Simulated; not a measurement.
Timings for AlGe19PH32: PBE and PBE0

AlGe19PH32 has 53 atoms, and is taken here as neutral and with spin multiplicity 3, which need not be its ground state. A run at the PBE0-D4/def2-TZVP level (1178 basis functions) finished in 62 s, on one NVIDIA H100 GPU and 11 threads of an AMD EPYC 7R13 (Zen 3).

Neighbour distances include: Ge–Ge 2.45 Å, Ge–P 2.37 to 2.40 Å, Al–Ge 2.48 to 2.51 Å, Ge–H 1.55 to 1.56 Å. Single points, run with an electronic-structure code. Settings: def2-TZVP (1178 functions); unrestricted; no search from other starts; density fitting. Each run used one NVIDIA H100 GPU and 11 threads of an AMD EPYC 7R13 (Zen 3).

Method   Energy (hartree)  Wall time  Notes
PBE-D4   −40060.17687      36 s       started from an earlier run
PBE0-D4  −40061.27202      62 s

No ratio is drawn from the two times, since the runs differ in settings.

The PBE0-D4 run was launched with:
    dft run in.yaml --threads 11 --pin off --events-out ev --progress --plain --max-ram 174080MiB --backend cuda --devices 0, --max-vram 75GiB

Each time is the wall time of a single run on a host shared with other jobs, which makes it rough. The times of the program are those of a development build of December 2026. The results hold for the settings shown, and need not be converged.
